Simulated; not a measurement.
# What r²SCAN and HSE06 cost for Sr32O32F

The system is a supercell of composition Sr32O32F. A run at the HSE06 level (65 atoms, 1×1×1 shifted k mesh) needed 47 s, on one NVIDIA GB200 GPU and 8 threads of an Arm Neoverse V2. Every run below took under a minute.

Cell: 65 atoms, edges of 10.245 Å, angles of 90°, 16.55 Å³ per atom. Single points with forces, populations and analysis of states, run with an electronic-structure code. Settings: a 1×1×1 shifted k mesh; spin-polarised; symmetry off. Each run used one NVIDIA GB200 GPU and 8 threads of an Arm Neoverse V2.

| Method | Basis | Gap (eV) | Largest force (eV/Å) | Net moment (μB) | Wall time |
| --- | --- | --- | --- | --- | --- |
| r²SCAN | PAW, 500 eV | 0.06 | 0.248 | 1.00 | 5.9 s |
| HSE06 | PAW, 420 eV | 0.55 | 1.047 | 1.00 | 47 s |

No ratio is drawn from the two times, since the runs differ in settings.

The HSE06 run was launched with `dft run in.yaml --threads 8 --pin off --max-ram 118750MiB --runs-dir r --events-out ev --progress --plain --backend cuda --devices 0, --max-vram 170GiB`.

Times are wall-clock times, each measured once on a host shared with other jobs, which makes it rough. Other jobs may have used the GPU too. The program was a development build of December 2026, and later builds may differ in speed. With spin, its times can include a search for a lower state. Gaps lie between the cell's highest filled and lowest empty level on the k mesh. Results belong to these settings; their convergence is not shown here.
